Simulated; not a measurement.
# What PBE and CCSD(T) cost for Cs4F3

Cs4F3 has 7 atoms, and is taken here as neutral and with spin multiplicity 2. A run at the CCSD(T)/def2-SVP level (138 basis functions) finished in 4.8 min, on 4 threads of an Arm Neoverse V2, building on an earlier run. Every run below took under five minutes.

Neighbour distances: Cs–Cs 4.18 to 4.59 Å, Cs–F 2.73 to 2.78 Å. Single points, computed with an electronic-structure code. Settings: core potential. Each run used 4 threads of an Arm Neoverse V2.

| Method | Basis | Energy (hartree) | Correlation energy (hartree) | Dipole (D) | Wall time | Notes |
| --- | --- | --- | --- | --- | --- | --- |
| BLYP-D4 | def2-TZVP (209 functions) | −380.44078 | – | – | 9.5 s | unrestricted; no search from other starts; started from an earlier run |
| PBE-D4 | def2-TZVP (209 functions) | −380.33570 | – | 3.30 | 9.0 s | unrestricted; no search from other starts; started from an earlier run; also forces |
| r²SCAN-D4 | def2-TZVP (209 functions) | −380.50778 | – | – | 17 s | unrestricted; no search from other starts; started from an earlier run |
| HF | def2-TZVPP (237 functions) | −378.14928 | – | 9.02 | 2.2 min | restricted open-shell; density fitting; also forces |
| HSE06-D4 | def2-TZVP (209 functions) | −380.27668 | – | – | 12 s | unrestricted; no search from other starts; started from an earlier run |
| PBE0-D4 | def2-TZVP (209 functions) | −380.29495 | – | – | 12 s | unrestricted; no search from other starts; started from an earlier run |
| ωB97X-V | def2-TZVP (209 functions) | −380.43628 | – | – | 41 s | unrestricted; no search from other starts; started from an earlier run |
| MP2 | def2-TZVP (209 functions) | −379.38691 | −1.23985 | – | 6.5 s | 3 frozen orbitals; unrestricted; no search from other starts; started from an earlier run |
| CCSD(T) | def2-SVP (138 functions) | −378.56764 | −0.80098 | – | 4.8 min | 3 frozen orbitals; unrestricted; no search from other starts; started from an earlier run |

No ratio to PBE-D4/def2-TZVP is drawn for the higher levels, since the runs differ in settings.

The CCSD(T)/def2-SVP run was launched with `dft run in.yaml --threads 4 --pin off --events-out ev --progress --plain --max-ram 4787MiB`.

Times are wall-clock times, each measured once on a host shared with other jobs, which makes it rough. The times of the program are those of a development build of December 2026. Unless noted, its times include a search for a lower state from other starts. Results belong to these settings; their convergence is not shown here.
